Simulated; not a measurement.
# LiAu2Sn at 2 levels of theory: results, times and hardware

The system is a crystal of composition LiAu2Sn. A relaxation of cell and atoms at the r²SCAN level (4 atoms, 12×12×12 k mesh) finished in 67 s, on 1 thread of an Intel Xeon Platinum 8488C (Sapphire Rapids). Every run below took under five minutes.

Starting cell: 4 atoms, space group Fm-3m, edges of 4.677 Å, angles of 60°, 18.08 Å³ per atom. Relaxations of cell and atoms, run with an electronic-structure code. Settings: a 12×12×12 k mesh; no spin polarisation.

| Method | Basis | Relaxed volume (Å³/atom) | Gap (eV) | Wall time | Hardware |
| --- | --- | --- | --- | --- | --- |
| PBE | PAW, 420 eV | 18.80 | none | 50 s | 1 thread, Arm Neoverse V1 |
| r²SCAN | PAW, 500 eV | 18.12 | none | 67 s | 1 thread, Intel Xeon Platinum 8488C (Sapphire Rapids) |

No ratio is drawn from the two times, since the runs differ in hardware and settings.

The r²SCAN run was launched with `dft run input.yaml --threads 1 --pin off --max-ram 2560MiB --backend cpu --events-out ev --progress --plain --runs-dir out`.

Each time is the wall time of a single run on a shared host, where other jobs can slow it. The program was a development build of December 2026, and later builds may differ in speed. Results belong to these settings; their convergence is not shown here.
